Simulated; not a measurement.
# LaAgSO: results and run times by method

The system is a crystal of composition LaAgSO. A run at the r²SCAN level (8 atoms, 12×12×12 k mesh) took 3.7 min, on 1 thread of an Arm Neoverse V1.

Cell: 8 atoms, space group R-3m, edges of 10.870 Å, angles of 21.9°, 19.63 Å³ per atom. Single points with forces and stress, computed with an electronic-structure code. Settings: a 12×12×12 k mesh; no spin polarisation. Each run used 1 thread of an Arm Neoverse V1.

| Method | Basis | Gap (eV) | Pressure (GPa) | Largest force (eV/Å) | Wall time | Notes |
| --- | --- | --- | --- | --- | --- | --- |
| PBE | PAW, 420 eV | 1.57 | 0.0 | 0.001 | 7.5 min | also bands on a path, DOS, Bader charges, populations and fields on a grid |
| r²SCAN | PAW, 500 eV | 1.96 | −0.9 | 0.073 | 3.7 min |  |

No ratio is drawn from the two times, since the runs differ in settings.

The r²SCAN run was launched with `dft run input.yaml --threads 1 --pin off --max-ram 2560MiB --backend cpu --events-out ev --progress --plain --runs-dir out`.

Each time is the wall time of a single run on a shared host, where other jobs can slow it. The program was a development build of December 2026, and later builds may differ in speed. Gaps are read on the k mesh, which can miss the band edges. The results hold for the settings shown, and need not be converged.
